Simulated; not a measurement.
# How long does r²SCAN take for SiSbNS?

SiSbNS (SMILES N1=[Si]=[Sb][S]1) has 4 atoms, and is taken here as neutral and with spin multiplicity 3, which need not be its ground state. A run at the r²SCAN-D4/def2-SVP level (76 basis functions) finished in 6.0 s, on 1 thread of an Arm Neoverse V1. Every run below took under a minute.

Neighbour distances: Sb–S 2.45 Å, Si–Sb 3.00 Å, N–S 1.66 Å, Si–N 1.63 Å. Single points, run with an electronic-structure code. Settings: unrestricted. Hardware for each run: 1 thread of an Arm Neoverse V1.

| Method | Basis | Energy (hartree) | Wall time | Notes |
| --- | --- | --- | --- | --- |
| r²SCAN-D4 | def2-SVP (76 functions) | −982.38107 | 6.0 s | no search from other starts; core potential |
| HF | STO-3G (50 functions) | −6983.82313 | 21 s |  |

No cost ratio is given, since the runs differ in settings. ⟨S²⟩ of the unrestricted determinant reaches 2.61, against 2.00 for a pure spin state.

The r²SCAN-D4/def2-SVP run was launched with `dft run input.yaml --threads 1 --pin off --max-ram 2610MiB --events-out events.jsonl --progress --plain --runs-dir runs`.

Times are wall-clock times, each measured once on a host shared with other jobs, which makes it rough. The times of the program are those of a development build of December 2026. Unless noted, its times include a search for a lower state from other starts. Results belong to these settings; their convergence is not shown here.
